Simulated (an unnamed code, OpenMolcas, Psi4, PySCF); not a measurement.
C2H4Cl2 at 14 levels of theory: results, times and hardware

C2H4Cl2 has 8 atoms, and is taken here with a charge of +1 and with spin multiplicity 2. A run at the CCSD(T)/def2-TZVPP level (202 basis functions) finished in 4.2 min in the unnamed code, on 4 threads of an Arm Neoverse V2.

Neighbour distances: C–Cl 1.78 Å, C–C 1.50 Å, C–H 1.09 Å. Single points, run with the unnamed code. Settings: unrestricted.

Method   Basis                       Energy (hartree)  Correlation energy (hartree)  Wall time  Hardware                                       Notes
PBE      cc-pVDZ (84 functions)      −998.16283        –                             15 s       1 thread, Intel Xeon 6975P-C (Granite Rapids)
SVWN5    cc-pVDZ (84 functions)      −994.93225        –                             6.9 s      1 thread, Intel Xeon 6975P-C (Granite Rapids)
r²SCAN   cc-pVDZ (84 functions)      −998.53196        –                             29 s       1 thread, Intel Xeon 6975P-C (Granite Rapids)
HF       cc-pVDZ (84 functions)      −996.68650        –                             22 s       1 thread, Intel Xeon 6975P-C (Granite Rapids)
B3LYP    cc-pVDZ (84 functions)      −998.66398        –                             26 s       1 thread, Intel Xeon 6975P-C (Granite Rapids)
HSE06    cc-pVDZ (84 functions)      −998.21756        –                             33 s       1 thread, Intel Xeon 6975P-C (Granite Rapids)
PBE0     cc-pVDZ (84 functions)      −998.23681        –                             23 s       1 thread, Intel Xeon 6975P-C (Granite Rapids)
B2PLYP   cc-pVDZ (84 functions)      −998.24321        –                             32 s       1 thread, Intel Xeon 6975P-C (Granite Rapids)  12 frozen orbitals
MP2      cc-pVDZ (84 functions)      −997.21890        −0.53239                      29 s       1 thread, Intel Xeon 6975P-C (Granite Rapids)  12 frozen orbitals
RPA@PBE  cc-pVDZ (84 functions)      −997.56911        −0.93858                      28 s       1 thread, Intel Xeon 6975P-C (Granite Rapids)  12 frozen orbitals
CCSD(T)  cc-pVDZ (84 functions)      −997.29496        −0.60845                      88 s       1 thread, Intel Xeon 6975P-C (Granite Rapids)  12 frozen orbitals
CCSD(T)  def2-TZVPP (202 functions)  −997.51781        −0.78442                      4.2 min    4 threads, Arm Neoverse V2                     12 frozen orbitals

No ratio to PBE/cc-pVDZ is drawn for the higher levels, because of different hardware or settings or searches for a lower state. MP2/cc-pVDZ gives 87 % of the correlation energy of CCSD(T)/cc-pVDZ. The T1 diagnostic reaches 0.079, so coupled cluster is less dependable here than usual.

The geometry is the same as above. Single points, run with Psi4 1.11. Settings: cc-pVDZ (84 functions); unrestricted.

Method     Energy (hartree)  Correlation energy (hartree)  Hardware                                             Notes
revPBE     −998.45869        –                             1 thread, Intel Xeon Platinum 8259CL (Cascade Lake)  also forces
HF         −996.66206        –                             1 thread, Intel Xeon Platinum 8259CL (Cascade Lake)  also forces
CAM-B3LYP  −998.59870        –                             1 thread, Intel Xeon Platinum 8259CL (Cascade Lake)  also forces
B2PLYP     −998.24322        –                             1 thread, AMD EPYC 7R43 (Zen 3)                      12 frozen orbitals; density fitting for correlation
MP2        −997.23093        −0.56886                      1 thread, Intel Xeon Platinum 8259CL (Cascade Lake)  12 frozen orbitals
MP3        −997.26958        −0.60752                      1 thread, AMD EPYC 7R43 (Zen 3)                      12 frozen orbitals
CCSD(T)    −997.29436        −0.63229                      1 thread, Intel Xeon 6975P-C (Granite Rapids)        12 frozen orbitals

MP2 gives 90 % of the correlation energy of CCSD(T).

The geometry is the same as above. Single points, computed with PySCF 2.14.0. Settings: cc-pVDZ (84 functions); unrestricted.

Method  Energy (hartree)  Hardware                   Notes
PBE     −998.16283        1 thread, Arm Neoverse V2
r²SCAN  −998.53195        1 thread, Arm Neoverse V2
PBE0    −998.23681        1 thread, Arm Neoverse V2
B2PLYP  −998.24513        1 thread, Arm Neoverse V1  12 frozen orbitals

The geometry is the same as above. Single points, computed with OpenMolcas 26.06. Settings: cc-pVDZ (84 functions). Each run used 1 thread of an Arm Neoverse V2.

Method   Energy (hartree)  Notes
PBE      −998.16283        unrestricted
r²SCAN   −998.53197        unrestricted
HF       −996.66206        unrestricted
B3LYP    −998.66398        unrestricted
CCSD(T)  −997.29439        12 frozen orbitals; restricted open-shell

The CCSD(T)/def2-TZVPP run was launched with:
    dft run in.yaml --threads 4 --pin off --events-out ev --progress --plain --max-ram 10444MiB

Each time is the wall time of a single run on a host shared with other jobs, which makes it rough. The times of the unnamed code are those of a development build of December 2026. Unless noted, its times include a search for a lower state from other starts. The results hold for the settings shown, and need not be converged.
